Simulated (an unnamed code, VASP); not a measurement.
# KNaI2 at 3 levels of theory: results, times and hardware

The system is a crystal of composition KNaI2. A run at the HSE06 level (4 atoms, 4×4×4 k mesh) finished in 13 min in VASP, with 4 MPI ranks on an Intel Xeon Platinum 8375C (Ice Lake).

Cell: 4 atoms, space group P4/mmm, edges of 4.824, 4.824 and 6.820 Å, angles of 90°, 39.68 Å³ per atom. Single points with forces and stress, run with VASP 6.6.1. Settings: plane waves to 400 eV with PAW (I, K_sv, Na_pv); a 4×4×4 k mesh; no spin polarisation. Each one ran with 4 MPI ranks on an Intel Xeon Platinum 8375C (Ice Lake).
- HSE06 (also fields on a grid): 13 min; gap 4.46 eV, pressure 0.2 GPa
- PBE0: 12 min; gap 5.15 eV, pressure 0.2 GPa

No ratio is drawn from the two times, since the runs differ in settings. The times of HSE06 and PBE0 include a first step with PBE, which took 11 s and 12 s.

Starting cell: 8 atoms, space group P4/mmm, edges of 6.851 Å, angles of 90°, 40.19 Å³ per atom. Relaxation of cell and atoms, computed with the unnamed code. Settings: plane waves to 420 eV with PAW; a 4×4×4 k mesh; no spin polarisation; PBE. Result: relaxed volume 40.60 Å³/atom, gap 3.42 eV.

Each step of the HSE06 run was launched with `mpirun -np 4 vasp_std > vasp.out`.

Times are wall-clock times, each measured once on a shared host, where other jobs can slow it. Gaps are read on the k mesh, which can miss the band edges. Results belong to these settings; their convergence is not shown here.
